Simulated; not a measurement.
The cost of calculations on C2H7Sn

C2H7Sn (SMILES [CH3][SnH-][CH3]) has 10 atoms, and is taken here with a charge of −1 and with spin multiplicity 3, which need not be its ground state. A run at the PBE0/def2-TZVPD level (193 basis functions) needed 59 s, on 2 threads of an Arm Neoverse V1.

Neighbour distances: Sn–C 2.26 Å, Sn–H 1.81 Å, C–H 1.10 Å. Single point, computed with an electronic-structure code. Settings: def2-TZVPD (193 functions); unrestricted; core potential. PBE0 took 59 s on 2 threads of an Arm Neoverse V1. Result: energy −294.56118 hartree.

Another geometry was used too. Neighbour distances: Sn–C 2.29 Å, Sn–H 1.83 Å, C–H 1.09 Å. Single point, computed with an electronic-structure code. Settings: def2-SVPD (128 functions); unrestricted; no search from other starts; core potential. r²SCAN-D4 took 7.5 s on 2 threads of an Arm Neoverse V1. Result: energy −294.58145 hartree.

The PBE0/def2-TZVPD run was launched with:
    dft run input.yaml --threads 2 --pin off --max-ram 4350MiB --events-out events.jsonl --progress --plain --runs-dir runs

Times are wall-clock times, each measured once on a shared host, where other jobs can slow it. The times of the program are those of a development build of December 2026. Unless noted, its times include a search for a lower state from other starts. Results belong to these settings; their convergence is not shown here.
